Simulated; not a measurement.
# What PBE and r²SCAN cost for Ge2As

The system is a crystal of composition Ge2As. A run at the r²SCAN level (6 atoms, 12×12×12 k mesh) needed 4.5 min, on 1 thread of an Intel Xeon at 2.5 GHz (Skylake/Cascade Lake). Every run below took under ten minutes.

Cell: 6 atoms, space group R-3m, edges of 11.676 Å, angles of 19.3°, 25.42 Å³ per atom. Single points with forces and stress, run with an electronic-structure code. Settings: a 12×12×12 k mesh; no spin polarisation. Each one ran with 1 thread of an Intel Xeon at 2.5 GHz (Skylake/Cascade Lake).
- PBE (plane waves to 420 eV with PAW; also bands on a path, DOS, Bader charges, populations and fields on a grid): 9.8 min; no gap, pressure 0.0 GPa, largest force 0.003 eV/Å
- r²SCAN (plane waves to 500 eV with PAW): 4.5 min; no gap, pressure −2.5 GPa, largest force 0.278 eV/Å

No cost ratio is given, since the runs differ in settings.

The r²SCAN run was launched with `dft run input.yaml --threads 1 --pin off --max-ram 2560MiB --backend cpu --events-out ev --progress --plain --runs-dir out`.

Each time is the wall time of a single run on a shared host, where other jobs can slow it. The program was a development build of December 2026, and later builds may differ in speed. The results hold for the settings shown, and need not be converged.
